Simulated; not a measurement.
The cost of calculations on CH2Al2ClF

CH2Al2ClF has 7 atoms, and is taken here as neutral and with spin multiplicity 1. A run at the CCSD(T)/def2-SVP level (92 basis functions) finished in 11 s, on 1 thread of an Intel Xeon at 2.5 GHz (Skylake/Cascade Lake). Every run below took under a minute.

Neighbour distances include: Al–Cl 2.31 to 2.39 Å, Al–Al 2.75 Å, Al–F 1.65 Å, Al–C 1.83 Å. Single points, run with an electronic-structure code. Each one ran with 1 thread of an Intel Xeon at 2.5 GHz (Skylake/Cascade Lake).

Method   Basis                       Energy (hartree)  Correlation energy (hartree)  HOMO–LUMO gap (eV)  Dipole (D)  Wall time  Notes
PBE0     def2-TZVPD (227 functions)  −1083.89104       –                             4.91                1.74        29 s       also forces
MP2      def2-TZVPP (216 functions)  −1082.75755       −0.75287                      –                   –           17 s       17 frozen orbitals
CCSD(T)  def2-SVP (92 functions)     −1082.12584       −0.62178                      –                   –           11 s       17 frozen orbitals

No ratio to PBE0/def2-TZVPD is drawn for MP2/def2-TZVPP or CCSD(T)/def2-SVP, since the runs differ in settings.

Another geometry was used too. Neighbour distances include: Al–Cl 2.21 to 2.29 Å, Al–Al 2.63 Å, Al–F 1.66 Å, Al–C 1.94 Å. Single point, run with an electronic-structure code. Settings: def2-SVP (92 functions); no search from other starts. r²SCAN-D4 took 5.1 s on 1 thread of an Intel Xeon at 2.5 GHz (Skylake/Cascade Lake). Result: energy −1083.75156 hartree.

The CCSD(T)/def2-SVP run was launched with:
    dft run input.yaml --threads 1 --pin off --max-ram 2610MiB --events-out events.jsonl --progress --plain --runs-dir runs

Times are wall-clock times, each measured once on a host shared with other jobs, which makes it rough. The times of the program are those of a development build of December 2026. Unless noted, its times include a search for a lower state from other starts. Results belong to these settings; their convergence is not shown here.
